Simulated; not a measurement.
# Timings for Ge3H: PBE, CCSDT(Q) and more

Ge3H has 4 atoms, and is taken here as neutral and with spin multiplicity 6, which need not be its ground state. A run at the CCSDT(Q)/cc-pVDZ level (86 basis functions) needed 8.9 min, on 1 thread of an AMD EPYC.

Neighbour distances: Ge–Ge 2.40 to 2.41 Å, Ge–H 1.62 Å. Single points, run with an electronic-structure code. Each one ran with 1 thread of an AMD EPYC.

| Method | Basis | Energy (hartree) | Correlation energy (hartree) | Wall time | Notes |
| --- | --- | --- | --- | --- | --- |
| PBE | cc-pVDZ (86 functions) | −6230.41638 | – | 27 s | unrestricted |
| r²SCAN | cc-pVDZ (86 functions) | −6231.31902 | – | 57 s | unrestricted |
| HF | cc-pVDZ (86 functions) | −6226.45558 | – | 65 s | unrestricted |
| B3LYP | cc-pVDZ (86 functions) | −6231.48696 | – | 42 s | unrestricted |
| PBE0 | cc-pVDZ (86 functions) | −6230.56958 | – | 32 s | unrestricted |
| ωB97M-V | cc-pVDZ (86 functions) | −6231.00081 | – | 2.0 min | unrestricted |
| PBE-QIDH | cc-pVDZ (86 functions) | −6229.39400 | – | 41 s | 42 frozen orbitals; unrestricted |
| RPA@PBE | cc-pVDZ (86 functions) | −6226.78455 | −0.37896 | 37 s | 42 frozen orbitals; unrestricted |
| SC-NEVPT2(13,11) | cc-pVDZ (86 functions) | −6226.64484 | – | 89 s | frozen core; restricted open-shell |
| CCSD(T) | STO-3G (55 functions) | −6155.69007 | −0.08742 | 68 s | 42 frozen orbitals; unrestricted |
| CCSDT(Q) | cc-pVDZ (86 functions) | −6226.69787 | −0.24229 | 8.9 min | 42 frozen orbitals; unrestricted |

No ratio to PBE/cc-pVDZ is drawn for the higher levels, because of different settings or searches for a lower state. The T1 diagnostic reaches 0.055, so coupled cluster is less dependable here than usual.

The CCSDT(Q)/cc-pVDZ run was launched with `dft run in.yaml --threads 1 --pin off --events-out ev --progress --plain --max-ram 2393MiB`.

Each time is the wall time of a single run on a host shared with other jobs, which makes it rough. The program was a development build of December 2026, and later builds may differ in speed. Unless noted, its times include a search for a lower state from other starts. Results belong to these settings; their convergence is not shown here.
